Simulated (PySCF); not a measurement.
# What OPBE and PBE0 cost for C5H11Ga

C5H11Ga (SMILES [CH3][Ga]1[CH2]CC[CH2]1) has 17 atoms, and is taken here as neutral and with spin multiplicity 1. An NMR calculation at the PBE0/pcSseg-1 level (181 basis functions) needed 36 s in PySCF, on 1 thread of an Intel Xeon Platinum 8259CL (Cascade Lake).

Neighbour distances: Ga–C 2.06 to 2.07 Å, C–C 1.53 to 1.54 Å, C–H 1.09 to 1.10 Å. NMR calculations with field gradients, computed with PySCF 2.14.0 (with in-house routines). Settings: pcSseg-1 (181 functions); density fitting. Hardware for each run: 1 thread of an Intel Xeon Platinum 8259CL (Cascade Lake).

| Method | Mean C shielding (ppm) | Mean H shielding (ppm) | HOMO–LUMO gap (eV) | Wall time | Notes |
| --- | --- | --- | --- | --- | --- |
| OPBE | 166.3 | 30.50 | 4.40 | 47 s | continuum solvent, chloroform; also a triplet excitation |
| PBE0 | 164.3 | 30.54 | 5.80 | 36 s |  |

No ratio is drawn from the two times, since the runs differ in settings.

Times are wall-clock times, each measured once on a shared host, where other jobs can slow it. Results belong to these settings; their convergence is not shown here.
